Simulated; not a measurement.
# The cost of calculations on GaP2H

GaP2H has 4 atoms, and is taken here as neutral and with spin multiplicity 1. A run at the CCSD(T)/cc-pVDZ level (68 basis functions) took 82 s, on 1 thread of an Arm Neoverse V2.

Neighbour distances: Ga–P 2.39 Å, P–P 1.99 Å, Ga–H 1.62 Å. Single points, run with an electronic-structure code. Settings: cc-pVDZ (68 functions); unrestricted. Hardware for each run: 1 thread of an Arm Neoverse V2.

| Method | Energy (hartree) | Correlation energy (hartree) | Wall time | Notes |
| --- | --- | --- | --- | --- |
| PBE | −2607.45886 | – | 24 s |  |
| r²SCAN | −2607.99823 | – | 60 s |  |
| HF | −2605.23330 | – | 14 s |  |
| B3LYP | −2608.14547 | – | 19 s |  |
| PBE0 | −2607.55174 | – | 21 s |  |
| ωB97M-V | −2607.91511 | – | 86 s |  |
| B2PLYP | −2607.37899 | – | 25 s | 24 frozen orbitals |
| RPA@PBE | −2605.65584 | −0.47569 | 35 s | 24 frozen orbitals |
| CCSD(T) | −2605.53203 | −0.29873 | 82 s | 24 frozen orbitals |

No ratio to PBE is drawn for the higher levels, because of searches for a lower state. ⟨S²⟩ of the unrestricted determinant reaches 1.43, against 0.00 for a pure spin state. The T1 diagnostic reaches 0.061, so coupled cluster is less dependable here than usual.

The CCSD(T) run was launched with `dft run in.yaml --threads 1 --pin off --events-out ev --progress --plain --max-ram 2393MiB`.

Each time is the wall time of a single run on a shared host, where other jobs can slow it. The program was a development build of December 2026, and later builds may differ in speed. Unless noted, its times include a search for a lower state from other starts. The results hold for the settings shown, and need not be converged.
